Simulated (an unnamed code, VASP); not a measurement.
# GaAl31O48 at 2 levels of theory: results, times and hardware

The system is a supercell of composition GaAl31O48 with a charge of +1 per cell. A run at the r²SCAN level (80 atoms, 1×1×1 k mesh) finished in 36 s in the unnamed code, on 8 threads of an AMD EPYC 7R43 (Zen 3).

Cell: 80 atoms, edges of 10.361 Å, angles of 55.3°, 8.76 Å³ per atom. Single points with forces, run with the unnamed code. Settings: spin-polarised; total moment held. Hardware for each run: 8 threads of an AMD EPYC 7R43 (Zen 3).

| Method | Basis | k mesh | Gap (eV) | Largest force (eV/Å) | Net moment (μB) | Wall time | Notes |
| --- | --- | --- | --- | --- | --- | --- | --- |
| PBE | PAW (an earlier set), 420 eV | 2×2×2 shifted | none | 0.124 | 1.00 | 1.9 min | started from an earlier run; also populations, field gradients and analysis of states |
| r²SCAN | PAW (an earlier set), 500 eV | 1×1×1 | 0.08 | 0.132 | 1.00 | 36 s |  |

The cell is the same as above. Single point with forces, stress, populations and fields on a grid, run with VASP 6.6.1. Settings: plane waves to 580 eV with PAW (Al, Ga_d, O); a 1×1×1 k mesh; spin-polarised; total moment held; r²SCAN on one NVIDIA H100 GPU and 1 MPI rank on an AMD EPYC 7R13 (Zen 3). Result: largest force 0.083 eV/Å, net moment 1.00 μB.

The r²SCAN (unnamed code) run was launched with `dft run input.yaml --threads 8 --pin off --max-ram 18841MiB --backend cpu --events-out ev --progress --plain --runs-dir out`.

Each time is the wall time of a single run on a shared host, where other jobs can slow it. The unnamed code was a development build of December 2026, and later builds may differ in speed. With spin, its times can include a search for a lower state. Gaps lie between the cell's highest filled and lowest empty level on the k mesh. The 1×1×1 mesh is coarse, and a denser one would cost more. The results hold for the settings shown, and need not be converged.
